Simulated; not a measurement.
# What HF and r²SCAN cost for C3H7NOS

C3H7NOS (SMILES NC1CS(=O)C1) has 13 atoms, and is taken here as neutral and with spin multiplicity 1. A run at the r²SCAN-D4/def2-SVP level (123 basis functions) needed 2.5 s, on 2 threads of an Intel Xeon at 2.7 GHz. Every run below took under ten seconds.

Neighbour distances include: S–O 1.46 Å, C–S 1.86 Å, C–N 1.44 Å, C–C 1.53 to 1.54 Å. Single points, run with an electronic-structure code. Hardware for each run: 2 threads of an Intel Xeon at 2.7 GHz.

| Method | Basis | Energy (hartree) | Wall time | Notes |
| --- | --- | --- | --- | --- |
| r²SCAN-D4 | def2-SVP (123 functions) | −646.14463 | 2.5 s | no search from other starts |
| HF | STO-3G (41 functions) | −636.86288 | 0.39 s |  |

No ratio is drawn from the two times, since the runs differ in settings.

The r²SCAN-D4/def2-SVP run was launched with `dft run input.yaml --threads 2 --pin off --max-ram 4350MiB --events-out events.jsonl --progress --plain --runs-dir runs`.

Each time is the wall time of a single run on a shared host, where other jobs can slow it. The program was a development build of December 2026, and later builds may differ in speed. Unless noted, its times include a search for a lower state from other starts. The results hold for the settings shown, and need not be converged.
